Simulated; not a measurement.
What HF and r²SCAN cost for CHBO2

CHBO2 (SMILES [CH]OB=O) has 5 atoms, and is taken here as neutral and with spin multiplicity 1. A run at the r²SCAN-D4/def2-SVP level (61 basis functions) needed 1.1 s, on 1 thread of an Arm Neoverse V2. Every run below took under ten seconds.

Neighbour distances: C–O 1.28 Å, B–O 1.19 to 1.32 Å, C–H 1.12 Å. Single points, computed with an electronic-structure code. Each run used 1 thread of an Arm Neoverse V2.

Method     Basis                    Energy (hartree)  Wall time  Notes
r²SCAN-D4  def2-SVP (61 functions)  −213.65705        1.1 s      no search from other starts
HF         STO-3G (21 functions)    −209.98316        0.10 s

No cost ratio is given, since the runs differ in settings.

The r²SCAN-D4/def2-SVP run was launched with:
    dft run input.yaml --threads 1 --pin off --max-ram 2610MiB --events-out events.jsonl --progress --plain --runs-dir runs

Times are wall-clock times, each measured once on a shared host, where other jobs can slow it. The program was a development build of December 2026, and later builds may differ in speed. Unless noted, its times include a search for a lower state from other starts. Results belong to these settings; their convergence is not shown here.
